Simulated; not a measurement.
# GaBH2O: results and run times by method

GaBH2O has 5 atoms, and is taken here as neutral and with spin multiplicity 1. A run at the r²SCAN-D4/def2-SVP level (70 basis functions) needed 0.76 s, on 1 thread of an Intel Xeon 6975P-C (Granite Rapids). Every run below took under ten seconds.

Neighbour distances: B–O 1.19 Å, B–H 1.14 Å. No bond of normal length joins BHO, Ga and H, which come within 1.98 Å. Single points, computed with an electronic-structure code. Hardware for each run: 1 thread of an Intel Xeon 6975P-C (Granite Rapids).
- r²SCAN-D4 (def2-SVP, 70 functions; no search from other starts): 0.76 s; energy −2025.72592 hartree, HOMO–LUMO gap 2.68 eV
- HF (STO-3G, 30 functions): 0.32 s; energy −2000.16141 hartree

No cost ratio is given, since the runs differ in settings.

The r²SCAN-D4/def2-SVP run was launched with `dft run input.yaml --threads 1 --pin off --max-ram 2610MiB --events-out events.jsonl --progress --plain --runs-dir runs`.

Each time is the wall time of a single run on a shared host, where other jobs can slow it. The times of the program are those of a development build of December 2026. Unless noted, its times include a search for a lower state from other starts. Results belong to these settings; their convergence is not shown here.
